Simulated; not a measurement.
# The cost of calculations on Na2Au2

Na2Au2 has 4 atoms, and is taken here as neutral and with spin multiplicity 3, which need not be its ground state. A run at the B2PLYP/def2-TZVPPD level needed 22 s, on 4 threads of an Intel Xeon 6975P-C (Granite Rapids).

Neighbour distances: Na–Au 2.84 Å, Na–Na 3.44 Å. Single points, computed with an electronic-structure code. Settings: def2-TZVPPD; unrestricted; core potential. Each run used 4 threads of an Intel Xeon 6975P-C (Granite Rapids).

| Method | Energy (hartree) | Wall time | Notes |
| --- | --- | --- | --- |
| PBE-D4 | −595.95910 | 15 s |  |
| r²SCAN-D4 | −596.15089 | 23 s |  |
| B3LYP-D4 | −596.23532 | 10 s |  |
| PBE0-D4 | −595.88137 | 12 s |  |
| ωB97M-V | −595.86624 | 48 s |  |
| B2PLYP | −595.67787 | 22 s | 2 frozen orbitals |

No ratio to PBE-D4 is drawn for the higher levels, because of searches for a lower state.

The B2PLYP run was launched with `dft run input.yaml --threads 4 --pin off --max-ram 10240MiB --backend cpu --events-out ev --progress --plain --runs-dir out`.

Times are wall-clock times, each measured once on a shared host, where other jobs can slow it. The program was a development build of December 2026, and later builds may differ in speed. Unless noted, its times include a search for a lower state from other starts. The results hold for the settings shown, and need not be converged.
